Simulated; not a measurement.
CH10AsSi2: results and run times by method

CH10AsSi2 (SMILES [SiH3]C[AsH2+][SiH3]) has 14 atoms, and is taken here with a charge of +1 and with spin multiplicity 1. A run at the r²SCAN-D4/def2-SVP level (132 basis functions) needed 1.1 s, on 2 threads of an AMD EPYC 9R45 (Zen 5).

Neighbour distances include: Si–As 2.39 Å, C–As 1.94 Å, Si–C 1.94 Å, As–H 1.47 to 1.48 Å. Single points, run with an electronic-structure code. Each one ran with 2 threads of an AMD EPYC 9R45 (Zen 5).

Method     Basis                     Energy (hartree)  Wall time  Notes
r²SCAN-D4  def2-SVP (132 functions)  −2858.12746       1.1 s      no search from other starts
HF         STO-3G (51 functions)     −2823.60810       0.20 s

No ratio is drawn from the two times, since the runs differ in settings.

The r²SCAN-D4/def2-SVP run was launched with:
    dft run input.yaml --threads 2 --pin off --max-ram 4350MiB --events-out events.jsonl --progress --plain --runs-dir runs

Each time is the wall time of a single run on a shared host, where other jobs can slow it. The program was a development build of December 2026, and later builds may differ in speed. Unless noted, its times include a search for a lower state from other starts. Results belong to these settings; their convergence is not shown here.
